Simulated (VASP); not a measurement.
# RbSr3: results and run times by method

The system is a crystal of composition RbSr3. A relaxation of cell and atoms at the r²SCAN level (4 atoms, 4×4×4 k mesh) took 11 min in VASP, with 1 MPI rank on an AMD EPYC (Zen 5).

Starting cell: 4 atoms, space group Pm-3m, edges of 6.247 Å, angles of 90°, 60.96 Å³ per atom. Relaxations of cell and atoms, run with VASP 6.6.1. Settings: a 4×4×4 k mesh; no spin polarisation.

| Method | Basis | Relaxed volume (Å³/atom) | Gap (eV) | Wall time | Hardware |
| --- | --- | --- | --- | --- | --- |
| LDA | PAW (Rb_sv, Sr_sv), 500 eV | 53.72 | none | 3.2 min | 1 MPI rank, AMD EPYC (Zen 3) |
| PBEsol | PAW (Rb_sv, Sr_sv), 500 eV | 57.94 | none | 2.1 min | 1 MPI rank, Intel Xeon |
| r²SCAN | PAW (Rb_sv, Sr_sv), 550 eV | 62.78 | none | 11 min | 1 MPI rank, AMD EPYC (Zen 5) |

No ratio to LDA is drawn for r²SCAN, since the runs differ in hardware and settings. The time of r²SCAN includes a first relaxation with PBE, which took 47 s.

Each step of the r²SCAN run was launched with `mpirun -np 1 vasp_std > vasp.out`.

Each time is the wall time of a single run on a shared host, where other jobs can slow it. The results hold for the settings shown, and need not be converged.
